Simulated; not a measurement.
# C3H6BFO: results and run times by method

C3H6BFO (SMILES BC1(F)CCO1) has 12 atoms, and is taken here as neutral and with spin multiplicity 1. A run at the CCSD(T)/def2-SVP level (114 basis functions) needed 11 s, on 2 threads of an Intel Xeon Platinum 8375C (Ice Lake). Every run below took under a minute.

Neighbour distances include: C–F 1.37 Å, C–O 1.41 to 1.43 Å, C–C 1.53 to 1.55 Å, B–C 1.56 Å. Single points, run with an electronic-structure code. Each one ran with 2 threads of an Intel Xeon Platinum 8375C (Ice Lake).

| Method | Basis | Energy (hartree) | Correlation energy (hartree) | Wall time | Notes |
| --- | --- | --- | --- | --- | --- |
| MP2 | def2-TZVPP (270 functions) | −317.21644 | −1.07308 | 5.7 s | 6 frozen orbitals |
| CCSD(T) | def2-SVP (114 functions) | −316.69560 | −0.92566 | 11 s | 6 frozen orbitals |

No ratio is drawn from the two times, since the runs differ in settings.

Another geometry was used too. Neighbour distances include: C–F 1.39 Å, C–O 1.42 to 1.43 Å, C–C 1.53 to 1.56 Å, B–C 1.57 Å. Single point, computed with an electronic-structure code. Settings: def2-SVP (114 functions); no search from other starts. r²SCAN-D4 took 1.5 s on 2 threads of an Intel Xeon Platinum 8375C (Ice Lake). Result: energy −317.35937 hartree, HOMO–LUMO gap 3.88 eV.

The CCSD(T)/def2-SVP run was launched with `dft run input.yaml --threads 2 --pin off --max-ram 5220MiB --events-out events.jsonl --progress --plain --runs-dir runs`.

Times are wall-clock times, each measured once on a shared host, where other jobs can slow it. The program was a development build of December 2026, and later builds may differ in speed. Unless noted, its times include a search for a lower state from other starts. The results hold for the settings shown, and need not be converged.
